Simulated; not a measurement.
The cost of calculations on CH4AlF2Si

CH4AlF2Si has 9 atoms, and is taken here as neutral and with spin multiplicity 2. A run at the r²SCAN-D4/def2-SVP level (98 basis functions) needed 3.0 s, on 2 threads of an Intel Xeon Platinum 8259CL (Cascade Lake). Every run below took under ten seconds.

Neighbour distances include: Al–Si 2.55 Å, Si–F 1.62 Å, Al–F 1.65 Å, Si–C 1.91 Å. Single points, computed with an electronic-structure code. Settings: unrestricted. Each one ran with 2 threads of an Intel Xeon Platinum 8259CL (Cascade Lake).

Method     Basis                    Energy (hartree)  Wall time  Notes
r²SCAN-D4  def2-SVP (98 functions)  −771.67626        3.0 s      no search from other starts
HF         STO-3G (37 functions)    −760.41546        0.34 s

No cost ratio is given, since the runs differ in settings.

The r²SCAN-D4/def2-SVP run was launched with:
    dft run input.yaml --threads 2 --pin off --max-ram 4350MiB --events-out events.jsonl --progress --plain --runs-dir runs

Times are wall-clock times, each measured once on a host shared with other jobs, which makes it rough. The program was a development build of December 2026, and later builds may differ in speed. Unless noted, its times include a search for a lower state from other starts. Results belong to these settings; their convergence is not shown here.
